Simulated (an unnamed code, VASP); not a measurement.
# CuS: results and run times by method

The system is a crystal of composition CuS. A run at the r²SCAN level (8 atoms, 5×2×5 k mesh) took 53 s in the unnamed code, on 1 thread of an Arm Neoverse N1.

Cell: 8 atoms, space group Fm-3m, edges of 9.790, 3.454 and 3.456 Å, angles of 90°, 14.61 Å³ per atom. Single point with forces and stress, computed with VASP 6.6.1. Settings: plane waves to 600 eV with PAW (Cu, S); a 2×6×6 k mesh; no spin polarisation; PBE. Result: no gap, pressure 0.2 GPa.

Another cell: 8 atoms, space group Pnma, edges of 3.810, 10.318 and 3.703 Å, angles of 90°, 18.20 Å³ per atom. Single point with forces and stress, computed with the unnamed code. Settings: plane waves to 500 eV with PAW; a 5×2×5 k mesh; no spin polarisation. r²SCAN took 53 s on 1 thread of an Arm Neoverse N1. Result: no gap, pressure −12.3 GPa, largest force 0.566 eV/Å.

The forces show that the atoms are well away from equilibrium.

The r²SCAN run was launched with `dft run input.yaml --threads 1 --pin off --max-ram 2560MiB --backend cpu --events-out ev --progress --plain --runs-dir out`.

Each time is the wall time of a single run on a shared host, where other jobs can slow it. The times of the unnamed code are those of a development build of December 2026. The results hold for the settings shown, and need not be converged.
